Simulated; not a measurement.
# What PBE and PBE0 cost for LaF3

LaF3 has 4 atoms, and is taken here with a charge of −1 and with spin multiplicity 2. A run at the PBE0-D4/def2-TZVPD level (163 basis functions) took 3.4 s, on 4 threads of an Arm Neoverse V1, building on an earlier run. Every run below took under ten seconds.

Neighbour distances: La–F 2.15 Å. Single points, run with an electronic-structure code. Settings: def2-TZVPD (163 functions); unrestricted; no search from other starts; core potential; started from an earlier run. Each one ran with 4 threads of an Arm Neoverse V1.
- PBE-D4: 2.9 s; energy −331.27831 hartree
- r²SCAN-D4: 6.5 s; energy −331.42735 hartree
- PBE0-D4: 3.4 s; energy −331.24526 hartree

No ratio to PBE-D4 is drawn for r²SCAN-D4 or PBE0-D4, because of a start from an earlier run. The highest filled level lies above zero in at least one run, where the extra charge is then held only by the finite basis.

The PBE0-D4 run was launched with `dft run in.yaml --threads 4 --pin off --events-out ev --progress --plain --max-ram 3916MiB`.

Each time is the wall time of a single run on a shared host, where other jobs can slow it. The times of the program are those of a development build of December 2026. The results hold for the settings shown, and need not be converged.
